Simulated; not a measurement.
# How long does CCSD(T) take for CCuNP?

CCuNP (SMILES [P-]=[N+]=[C+][Cu]) has 4 atoms, and is taken here with a charge of +1 and with spin multiplicity 3, which need not be its ground state. A run at the CCSD(T)/def2-TZVP level (144 basis functions) finished in 2.0 min, on 1 thread of an Arm Neoverse V1.

Neighbour distances: Cu–C 1.82 Å, P–N 1.66 Å, C–N 1.19 Å. Single points, run with an electronic-structure code. Settings: unrestricted. Each run used 1 thread of an Arm Neoverse V1.

| Method | Basis | Energy (hartree) | Correlation energy (hartree) | Wall time | Notes |
| --- | --- | --- | --- | --- | --- |
| PBE0 | def2-TZVPD (165 functions) | −2073.97618 | – | 14 s | also forces |
| CCSD(T) | def2-TZVP (144 functions) | −2072.83193 | −1.04284 | 2.0 min | 12 frozen orbitals |

No cost ratio is given, since the runs differ in settings. ⟨S²⟩ of the unrestricted determinant reaches 2.20, against 2.00 for a pure spin state.

The CCSD(T)/def2-TZVP run was launched with `dft run input.yaml --threads 1 --pin off --max-ram 2610MiB --events-out events.jsonl --progress --plain --runs-dir runs`.

Each time is the wall time of a single run on a shared host, where other jobs can slow it. The program was a development build of December 2026, and later builds may differ in speed. Unless noted, its times include a search for a lower state from other starts. The results hold for the settings shown, and need not be converged.
